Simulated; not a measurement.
# C6H7NS at 3 levels of theory: results, times and hardware

C6H7NS (SMILES C=Cc1cnc(C)s1) has 15 atoms, and is taken here as neutral and with spin multiplicity 1. A run at the CCSD(T)/def2-SVP level (151 basis functions) took 44 s, on 2 threads of an Intel Xeon Platinum 8375C (Ice Lake). Every run below took under a minute.

Neighbour distances: C–S 1.74 to 1.76 Å, C–N 1.31 to 1.36 Å, C–C 1.35 to 1.49 Å, C–H 1.09 to 1.10 Å. Single points, run with an electronic-structure code. Hardware for each run: 2 threads of an Intel Xeon Platinum 8375C (Ice Lake).

| Method | Basis | Energy (hartree) | Correlation energy (hartree) | Wall time | Notes |
| --- | --- | --- | --- | --- | --- |
| MP2 | def2-TZVPP (357 functions) | −684.69048 | −1.34086 | 17 s | 12 frozen orbitals |
| CCSD(T) | def2-SVP (151 functions) | −684.08869 | −1.19633 | 44 s | 12 frozen orbitals |

No ratio is drawn from the two times, since the runs differ in settings.

Another geometry was used too. Neighbour distances: C–S 1.74 to 1.76 Å, C–N 1.28 to 1.35 Å, C–C 1.33 to 1.48 Å, C–H 1.07 to 1.09 Å. Single point, computed with an electronic-structure code. Settings: def2-SVP (151 functions); no search from other starts. r²SCAN-D4 took 2.6 s on 2 threads of an Intel Xeon Platinum 8375C (Ice Lake). Result: energy −685.24429 hartree, HOMO–LUMO gap 3.56 eV.

The CCSD(T)/def2-SVP run was launched with `dft run input.yaml --threads 2 --pin off --max-ram 5220MiB --events-out events.jsonl --progress --plain --runs-dir runs`.

Each time is the wall time of a single run on a shared host, where other jobs can slow it. The program was a development build of December 2026, and later builds may differ in speed. Unless noted, its times include a search for a lower state from other starts. Results belong to these settings; their convergence is not shown here.
